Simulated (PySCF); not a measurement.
# C3H5F2PSi at 5 levels of theory: results, times and hardware

C3H5F2PSi (SMILES FC1=CC1[SiH](F)P) has 12 atoms, and is taken here as neutral and with spin multiplicity 1. An NMR calculation at the PBE0/pcSseg-1 level (158 basis functions) finished in 17 s in PySCF, on 1 thread of an Arm Neoverse V1. Every run below took under a minute.

Neighbour distances include: Si–P 2.26 Å, Si–F 1.63 Å, Si–C 1.88 Å, C–F 1.30 Å. NMR calculations, run with PySCF 2.14.0 (with in-house routines). Settings: pcSseg-1 (158 functions); density fitting. Hardware for each run: 1 thread of an Arm Neoverse V1.
- BLYP: 23 s; mean C shielding 93.7 ppm, mean H shielding 28.21 ppm, HOMO–LUMO gap 5.01 eV
- PBE: 23 s; mean C shielding 98.8 ppm, mean H shielding 27.95 ppm, HOMO–LUMO gap 5.02 eV
- CAM-B3LYP: 23 s; mean C shielding 100.5 ppm, mean H shielding 28.21 ppm, HOMO–LUMO gap 9.64 eV
- LC-ωPBE: 30 s; mean C shielding 106.9 ppm, mean H shielding 28.20 ppm, HOMO–LUMO gap 12.16 eV
- PBE0: 17 s; mean C shielding 103.9 ppm, mean H shielding 28.06 ppm, HOMO–LUMO gap 7.19 eV

At the same numerical settings on the same kind of machine, PBE0 took about 0.74 times as long as PBE. A ratio under one can come from fewer iterations or a quieter host.

Times are wall-clock times, each measured once on a host shared with other jobs, which makes it rough. The results hold for the settings shown, and need not be converged.
